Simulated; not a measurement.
# How long does r²SCAN take for SnGeSiH6?

SnGeSiH6 (SMILES [SiH2]=[SnH][GeH3]) has 9 atoms, and is taken here as neutral and with spin multiplicity 1. A run at the r²SCAN-D4/def2-SVP level (106 basis functions) took 1.9 s, on 2 threads of an AMD EPYC 7R43 (Zen 3).

Neighbour distances include: Sn–Ge 2.65 Å, Sn–Si 2.53 Å, Sn–H 1.77 Å, Ge–H 1.51 to 1.52 Å. Single points, computed with an electronic-structure code. Each run used 2 threads of an AMD EPYC 7R43 (Zen 3).

| Method | Basis | Energy (hartree) | HOMO–LUMO gap (eV) | Wall time | Notes |
| --- | --- | --- | --- | --- | --- |
| r²SCAN-D4 | def2-SVP (106 functions) | −2584.02260 | 1.82 | 1.9 s | no search from other starts; core potential |
| HF | STO-3G (60 functions) | −8304.07620 | – | 0.77 s |  |

No cost ratio is given, since the runs differ in settings.

The r²SCAN-D4/def2-SVP run was launched with `dft run input.yaml --threads 2 --pin off --max-ram 4350MiB --events-out events.jsonl --progress --plain --runs-dir runs`.

Times are wall-clock times, each measured once on a host shared with other jobs, which makes it rough. The program was a development build of December 2026, and later builds may differ in speed. Unless noted, its times include a search for a lower state from other starts. Results belong to these settings; their convergence is not shown here.
